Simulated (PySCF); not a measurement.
# C4H5FO: results and run times by method

C4H5FO (SMILES CC=C(F)C=O) has 11 atoms, and is taken here as neutral and with spin multiplicity 1. An NMR calculation at the PBE0/pcSseg-1 level (127 basis functions) took 24 s in PySCF, on 1 thread of an Intel Xeon at 2.5 GHz. Every run below took under a minute.

Neighbour distances: C–F 1.34 Å, C–O 1.20 Å, C–C 1.34 to 1.48 Å, C–H 1.10 to 1.12 Å. NMR calculations, computed with PySCF 2.14.0 (with in-house routines). Settings: pcSseg-1 (127 functions); density fitting; continuum solvent, chloroform. Each one ran with 1 thread of an Intel Xeon at 2.5 GHz.

| Method | Mean C shielding (ppm) | Mean H shielding (ppm) | HOMO–LUMO gap (eV) | Wall time |
| --- | --- | --- | --- | --- |
| PBE0 | 61.5 | 26.85 | 5.72 | 24 s |
| ωB97X-D | 60.9 | 26.99 | 9.35 | 32 s |

Times are wall-clock times, each measured once on a shared host, where other jobs can slow it. The results hold for the settings shown, and need not be converged.
